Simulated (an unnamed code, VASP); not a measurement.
# How long does r²SCAN take for InSb2N3?

The system is a crystal of composition InSb2N3. A relaxation of cell and atoms at the r²SCAN+rVV10 level (6 atoms, 6×6×8 k mesh) needed 34 min in VASP, with 1 MPI rank on an Intel Xeon.

Starting cell: 6 atoms, space group P6/mmm, edges of 5.899, 5.899 and 2.982 Å, angles of 90°, 90° and 120°, 14.97 Å³ per atom. Relaxation of cell and atoms, run with VASP 6.6.1. Settings: plane waves to 660 eV with PAW (In_d, N, Sb); a 6×6×8 k mesh; no spin polarisation. r²SCAN+rVV10 took 34 min with 1 MPI rank on an Intel Xeon. Result: relaxed volume 15.08 Å³/atom, no gap.

The time of r²SCAN+rVV10 includes a first relaxation with PBE, which took 3.6 min.

Starting cell: 6 atoms, space group P6/mmm, edges of 6.254, 6.254 and 3.451 Å, angles of 90°, 90° and 120°, 19.48 Å³ per atom. Relaxation of cell and atoms, run with the unnamed code. Settings: plane waves to 420 eV with PAW; a 6×6×6 k mesh; no spin polarisation; PBEsol. Result: relaxed volume 14.97 Å³/atom, no gap.

Each step of the r²SCAN+rVV10 run was launched with `mpirun -np 1 vasp_std > vasp.out`.

Times are wall-clock times, each measured once on a host shared with other jobs, which makes it rough. The unnamed code was a development build of December 2026. The results hold for the settings shown, and need not be converged.
